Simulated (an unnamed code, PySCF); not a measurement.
# The cost of calculations on C2H8AlAs

C2H8AlAs (SMILES C=[CH][AlH2-][AsH3+]) has 12 atoms, and is taken here as neutral and with spin multiplicity 1. A TDDFT calculation at the PBE0/def2-SVPD level (166 basis functions) took 9.5 s in PySCF, on 1 thread of an AMD EPYC 9R14 (Zen 4).

Neighbour distances include: Al–As 2.64 Å, Al–C 1.99 Å, C–C 1.34 Å, As–H 1.49 to 1.51 Å. Single point, computed with the unnamed code. Settings: cc-pVQZ (477 functions), BLYP. Result: energy −2559.34894 hartree, HOMO–LUMO gap 4.05 eV.

Another geometry was used too. Neighbour distances include: Al–As 2.81 Å, Al–C 1.97 Å, C–C 1.37 Å, As–H 1.49 to 1.58 Å. The geometry need not be a minimum. TDDFT calculation with polarisability, run with PySCF 2.14.0 (with in-house routines). Settings: def2-SVPD (166 functions); density fitting. PBE0 (5 singlets) took 9.5 s on 1 thread of an AMD EPYC 9R14 (Zen 4). Result: lowest singlet excitation 4.49 eV, HOMO–LUMO gap 5.67 eV.

Times are wall-clock times, each measured once on a host shared with other jobs, which makes it rough. The unnamed code was a development build of December 2026. Results belong to these settings; their convergence is not shown here.
